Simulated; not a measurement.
# How long does r²SCAN take for Si2NHF?

Si2NHF (SMILES F[Si]1=[Si]=[NH+]1) has 5 atoms, and is taken here with a charge of +1 and with spin multiplicity 1. A run at the r²SCAN-D4/def2-SVP level (69 basis functions) finished in 3.0 s, on 1 thread of an AMD EPYC 7R43 (Zen 3). Every run below took under ten seconds.

Neighbour distances: Si–Si 2.37 Å, Si–F 1.59 Å, Si–N 1.70 to 1.77 Å, N–H 1.01 Å. Single points, run with an electronic-structure code. Each one ran with 1 thread of an AMD EPYC 7R43 (Zen 3).
- r²SCAN-D4 (def2-SVP, 69 functions; no search from other starts): 3.0 s; energy −733.48897 hartree, HOMO–LUMO gap 2.99 eV
- HF (STO-3G, 29 functions): 0.41 s; energy −723.40778 hartree

No cost ratio is given, since the runs differ in settings.

The r²SCAN-D4/def2-SVP run was launched with `dft run input.yaml --threads 1 --pin off --max-ram 2610MiB --events-out events.jsonl --progress --plain --runs-dir runs`.

Each time is the wall time of a single run on a shared host, where other jobs can slow it. The times of the program are those of a development build of December 2026. Unless noted, its times include a search for a lower state from other starts. The results hold for the settings shown, and need not be converged.
